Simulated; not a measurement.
# How long does HSE06 take for Zn31Se33?

The system is a supercell of composition Zn31Se33. A run at the HSE06 level (64 atoms, 1×1×1 shifted k mesh) took 41 s, on one NVIDIA GB200 GPU and 8 threads of an Arm Neoverse V2. Every run below took under a minute.

Cell: 64 atoms, edges of 11.267 Å, angles of 90°, 22.35 Å³ per atom. Single point with forces, populations and analysis of states, computed with an electronic-structure code. Settings: plane waves to 420 eV with PAW; a 1×1×1 shifted k mesh; no spin polarisation; symmetry off. HSE06 took 41 s on one NVIDIA GB200 GPU and 8 threads of an Arm Neoverse V2. Result: gap 2.25 eV, largest force 0.191 eV/Å.

Starting cell: 64 atoms, edges of 11.267 Å, angles of 90°, 22.35 Å³ per atom. Its atoms' positions may differ from those above. Relaxation of the atoms, run with an electronic-structure code. Further output: populations. Settings: plane waves to 420 eV with PAW; a 1×1×1 shifted k mesh; no spin polarisation; symmetry off. PBEsol took 8.0 s on one NVIDIA GB200 GPU and 8 threads of an Arm Neoverse V2. Result: gap 1.35 eV.

The HSE06 run was launched with `dft run in.yaml --threads 8 --pin off --max-ram 118750MiB --runs-dir r --events-out ev --progress --plain --backend cuda --devices 0, --max-vram 170GiB`.

Each time is the wall time of a single run on a host shared with other jobs, which makes it rough. Other jobs may have used the GPU too. The times of the program are those of a development build of December 2026. Gaps lie between the cell's highest filled and lowest empty level on the k mesh. The results hold for the settings shown, and need not be converged.
